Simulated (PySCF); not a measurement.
# C2H6Pb: results and run times by method

C2H6Pb has 9 atoms, and is taken here with a charge of +2 and with spin multiplicity 1. A run at the TPSSh level (84 basis functions) needed 7.6 s in PySCF, on 2 threads of an Intel Xeon Platinum 8259CL (Cascade Lake), building on an earlier run. Every run below took under ten seconds.

Neighbour distances: Pb–C 2.29 Å, C–H 1.11 Å. Single points with forces, computed with PySCF 2.14.0. Settings: Pb def2-SVP with ECP60, C def2-SVP, H def2-SVP (84 functions); density fitting; started from an earlier run. Each one ran with 2 threads of an Intel Xeon Platinum 8259CL (Cascade Lake).
- BLYP: 6.0 s; energy −271.78104 hartree, HOMO–LUMO gap 3.74 eV
- HF: 1.6 s; energy −270.26570 hartree, HOMO–LUMO gap 10.52 eV
- TPSSh: 7.6 s; energy −271.81149 hartree, HOMO–LUMO gap 4.74 eV
- ωB97X: 6.3 s; energy −271.85353 hartree, HOMO–LUMO gap 9.63 eV

No ratio to BLYP is drawn for TPSSh or ωB97X, because of a start from an earlier run.

The TPSSh run was launched with `OMP_NUM_THREADS=2 python run.py`.

Times are wall-clock times, each measured once on a host shared with other jobs, which makes it rough. Results belong to these settings; their convergence is not shown here.
